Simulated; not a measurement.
# Al6As7H20: results and run times by method

Al6As7H20 has 33 atoms, and is taken here with a charge of +1 and with spin multiplicity 3, which need not be its ground state. A run at the PBE0-D4/def2-TZVP level (678 basis functions) finished in 26 s, on one NVIDIA H100 GPU and 2 threads of an AMD EPYC 7R13 (Zen 3). Every run below took under a minute.

Neighbour distances: Al–As 2.46 to 2.57 Å, As–H 1.52 to 1.53 Å, Al–H 1.59 to 1.60 Å. Single points, computed with an electronic-structure code. Settings: def2-TZVP (678 functions); unrestricted; no search from other starts; density fitting. Each one ran with one NVIDIA H100 GPU and 2 threads of an AMD EPYC 7R13 (Zen 3).

| Method | Energy (hartree) | Wall time | Notes |
| --- | --- | --- | --- |
| PBE-D4 | −17114.54088 | 24 s | started from an earlier run |
| PBE0-D4 | −17115.14219 | 26 s |  |
| r²SCANh-D3(BJ) | −17117.44038 | 26 s | also forces |

No ratio to PBE-D4 is drawn for PBE0-D4 or r²SCANh-D3(BJ), since the runs differ in settings.

The PBE0-D4 run was launched with `dft run in.yaml --threads 2 --pin off --events-out ev --progress --plain --max-ram 32768MiB --backend cuda --devices 0, --max-vram 18GiB`.

Each time is the wall time of a single run on a host shared with other jobs, which makes it rough. Other jobs may have used the GPU too. The program was a development build of December 2026, and later builds may differ in speed. Results belong to these settings; their convergence is not shown here.
